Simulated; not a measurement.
# Timings for B4Sb3P: PBE, HSE06 and more

The system is a crystal of composition B4Sb3P. A run at the HSE06 level (8 atoms, 6×6×6 k mesh) needed 9.5 min, on 4 threads of an Arm Neoverse V1.

Cell: 8 atoms, space group R3m, edges of 11.933 Å, angles of 17.3°, 16.47 Å³ per atom. Single points with forces, stress and bands on a path, computed with an electronic-structure code. Settings: no spin polarisation. Each one ran with 4 threads of an Arm Neoverse V1.

| Method | Basis | k mesh | Gap (eV) | Pressure (GPa) | Largest force (eV/Å) | Wall time | Notes |
| --- | --- | --- | --- | --- | --- | --- | --- |
| PBE | PAW, 420 eV | 8×8×8 | 0.56 | 1.4 | 0.088 | 19 s | also fields on a grid |
| r²SCAN | PAW, 500 eV | 8×8×8 | 0.66 | 0.0 | 0.001 | 21 s |  |
| HSE06 | PAW, 420 eV | 6×6×6 | 1.10 | −1.4 | 0.065 | 9.5 min |  |
| PBE0 | PAW, 420 eV | 6×6×6 | 1.76 | −1.6 | 0.078 | 10 min | also fields on a grid |

No ratio to PBE is drawn for r²SCAN, HSE06 or PBE0, since the runs differ in settings.

Starting cell: 8 atoms, space group R3m, edges of 11.982 Å, angles of 17.3°, 16.67 Å³ per atom. Relaxation of cell and atoms, computed with an electronic-structure code. Settings: plane waves to 500 eV with PAW; an 8×8×8 k mesh; no spin polarisation. r²SCAN took 77 s on 4 threads of an Arm Neoverse V1. Result: relaxed volume 16.47 Å³/atom, gap 0.66 eV.

The HSE06 run was launched with `dft run input.yaml --threads 4 --pin off --max-ram 6451MiB --backend cpu --events-out ev --progress --plain --runs-dir out`.

Each time is the wall time of a single run on a shared host, where other jobs can slow it. The program was a development build of December 2026, and later builds may differ in speed. Gaps are read on the k mesh, which can miss the band edges. Results belong to these settings; their convergence is not shown here.
